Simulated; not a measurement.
# What PBE and CCSD(T) cost for C4H11ClFGaSi

C4H11ClFGaSi has 19 atoms, and is taken here with a charge of +1 and with spin multiplicity 2. A run at the CCSD(T)/def2-TZVPP level (441 basis functions) needed 6.5 min, on one NVIDIA H100 GPU and 4 threads of an AMD EPYC 7R13 (Zen 3). Every run below took under ten minutes.

Neighbour distances include: Ga–Cl 2.14 Å, Ga–F 1.75 Å, Ga–C 1.93 Å, Si–C 1.87 to 1.89 Å. Single points, run with an electronic-structure code. Settings: unrestricted. Each one ran with one NVIDIA H100 GPU and 4 threads of an AMD EPYC 7R13 (Zen 3).

| Method | Basis | Energy (hartree) | Correlation energy (hartree) | Wall time | Notes |
| --- | --- | --- | --- | --- | --- |
| PBE-D4 | def2-TZVPP (441 functions) | −2932.44166 | – | 20 s |  |
| r²SCAN-D4 | def2-TZVPP (441 functions) | −2933.17688 | – | 15 s |  |
| B3LYP-D4 | def2-TZVPP (441 functions) | −2933.48737 | – | 14 s |  |
| PBE0-D4 | def2-TZVPP (441 functions) | −2932.56002 | – | 9.5 s |  |
| ωB97M-V | def2-TZVPP (441 functions) | −2933.08679 | – | 16 s |  |
| B2PLYP | def2-TZVPP (441 functions) | −2932.53570 | – | 16 s | 24 frozen orbitals |
| MP2 | def2-QZVPP (844 functions) | −2930.80675 | −1.80013 | 45 s | 24 frozen orbitals |
| CCSD(T) | def2-TZVPP (441 functions) | −2930.53006 | −1.59790 | 6.5 min | 24 frozen orbitals |

No ratio to PBE-D4/def2-TZVPP is drawn for the higher levels, because of different settings or searches for a lower state.

The CCSD(T)/def2-TZVPP run was launched with `dft run in.yaml --threads 4 --pin off --events-out ev --progress --plain --max-ram 66560MiB --backend cuda --devices 0, --max-vram 37GiB`.

Times are wall-clock times, each measured once on a host shared with other jobs, which makes it rough. Other jobs may have used the GPU too. The program was a development build of December 2026, and later builds may differ in speed. Unless noted, its times include a search for a lower state from other starts. Results belong to these settings; their convergence is not shown here.
